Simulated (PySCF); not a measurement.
# C4H7ClO: results and run times by method

C4H7ClO (SMILES O=CCCCCl) has 13 atoms, and is taken here as neutral and with spin multiplicity 1. An NMR calculation at the B3LYP/pcSseg-1 level (144 basis functions) took 12 s in PySCF, on 1 thread of an Arm Neoverse V1. Every run below took under a minute.

Neighbour distances: C–Cl 1.80 Å, C–O 1.20 Å, C–C 1.50 to 1.52 Å, C–H 1.10 to 1.12 Å. NMR calculations, computed with PySCF 2.14.0 (with in-house routines). Settings: pcSseg-1 (144 functions); density fitting. Each one ran with 1 thread of an Arm Neoverse V1.

| Method | Mean C shielding (ppm) | Mean H shielding (ppm) | HOMO–LUMO gap (eV) | Wall time |
| --- | --- | --- | --- | --- |
| B97-D | 99.3 | 27.64 | 4.16 | 19 s |
| KT2 | 105.6 | 27.44 | 4.29 | 21 s |
| B3LYP | 97.6 | 27.69 | 6.33 | 12 s |
| PBE0 | 103.9 | 27.58 | 6.85 | 12 s |
| mPW1PW91 | 103.0 | 27.64 | 6.87 | 12 s |

At the same numerical settings on the same kind of machine, PBE0 took about 0.64 times as long as B97-D. A ratio under one can come from fewer iterations or a quieter host.

Each time is the wall time of a single run on a host shared with other jobs, which makes it rough. The results hold for the settings shown, and need not be converged.
